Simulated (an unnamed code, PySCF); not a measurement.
# C6H8O2 at 3 levels of theory: results, times and hardware

C6H8O2 (SMILES OCC1=COC=CC1) has 16 atoms, and is taken here as neutral and with spin multiplicity 1.

Neighbour distances: C–O 1.36 to 1.41 Å, C–C 1.32 to 1.51 Å, O–H 0.96 Å, C–H 1.08 to 1.10 Å. Single points, run with the unnamed code. Hardware for each run: 4 threads of an Arm Neoverse V2.
- r²SCAN-D4 (def2-SVP, 152 functions; no search from other starts): 1.8 s; energy −383.34737 hartree
- HF (STO-3G, 48 functions): 0.18 s; energy −376.71453 hartree

No cost ratio is given, since the runs differ in settings.

Neighbour distances: C–O 1.36 to 1.41 Å, C–C 1.32 to 1.51 Å, O–H 0.96 Å, C–H 1.08 to 1.10 Å. TDDFT calculation with polarisability, computed with PySCF 2.14.0 (with in-house routines). Settings: def2-SVPD (230 functions); density fitting; PBE0 (6 singlets and 2 triplets). Result: lowest singlet excitation 4.99 eV, HOMO–LUMO gap 6.15 eV.

The r²SCAN-D4/def2-SVP run was launched with `dft run input.yaml --threads 4 --pin off --max-ram 7830MiB --events-out events.jsonl --progress --plain --runs-dir runs`.

Times are wall-clock times, each measured once on a host shared with other jobs, which makes it rough. The times of the unnamed code are those of a development build of December 2026. Unless noted, its times include a search for a lower state from other starts. Results belong to these settings; their convergence is not shown here.
